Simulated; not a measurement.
# AlSiPH2F at 2 levels of theory: results, times and hardware

AlSiPH2F (SMILES [F][Al+][Si]P) has 6 atoms, and is taken here with a charge of +1 and with spin multiplicity 1. A run at the r²SCAN-D4/def2-SVP level (78 basis functions) took 4.2 s, on 1 thread of an AMD EPYC (Zen 3).

Neighbour distances: Si–P 2.27 Å, Al–Si 2.46 Å, Al–F 1.63 Å, P–H 1.40 to 1.41 Å. Single points, run with an electronic-structure code. Hardware for each run: 1 thread of an AMD EPYC (Zen 3).

| Method | Basis | Energy (hartree) | HOMO–LUMO gap (eV) | Wall time | Notes |
| --- | --- | --- | --- | --- | --- |
| r²SCAN-D4 | def2-SVP (78 functions) | −973.58017 | 1.44 | 4.2 s | no search from other starts |
| HF | STO-3G (34 functions) | −960.58700 | – | 0.61 s |  |

No cost ratio is given, since the runs differ in settings.

The r²SCAN-D4/def2-SVP run was launched with `dft run input.yaml --threads 1 --pin off --max-ram 2610MiB --events-out events.jsonl --progress --plain --runs-dir runs`.

Times are wall-clock times, each measured once on a shared host, where other jobs can slow it. The times of the program are those of a development build of December 2026. Unless noted, its times include a search for a lower state from other starts. Results belong to these settings; their convergence is not shown here.
